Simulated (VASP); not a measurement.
# What PBEsol and r²SCAN cost for Lu2Se2

The system is a slab of composition Lu2Se2. A run at the r²SCAN level (4 atoms, 5×5×1 shifted k mesh) needed 9.9 min in VASP, with 1 MPI rank on an Intel Xeon.

Cell: 4 atoms, edges of 3.943, 3.943 and 20.829 Å, angles of 90°, 90° and 60°. Single point with forces, stress and fields on a grid, computed with VASP 6.6.1. Settings: plane waves to 520 eV with PAW (Lu, Se); a 5×5×1 k mesh; no spin polarisation. PBEsol took 2.8 min with 1 MPI rank on an Intel Xeon Platinum 8259CL (Cascade Lake). Result: gap 0.03 eV, largest force 2.264 eV/Å.

The forces show that the atoms are well away from equilibrium.

Another structure of this composition: 4 atoms, edges of 3.991, 3.977 and 14.783 Å, angles of 90°, 90° and 91.1°. Single point with forces and stress, run with VASP 6.6.1. Settings: plane waves to 580 eV with PAW (Lu, Se); a 5×5×1 shifted k mesh; no spin polarisation. r²SCAN took 9.9 min with 1 MPI rank on an Intel Xeon. Result: no gap, largest force 1.247 eV/Å.

The forces show that the atoms are well away from equilibrium. The time of r²SCAN includes a first step with PBE, which took 2.6 min.

Each step of the r²SCAN run was launched with `mpirun -np 1 vasp_std > vasp.out`.

Times are wall-clock times, each measured once on a host shared with other jobs, which makes it rough. Gaps lie between the cell's highest filled and lowest empty level on the k mesh. Results belong to these settings; their convergence is not shown here.
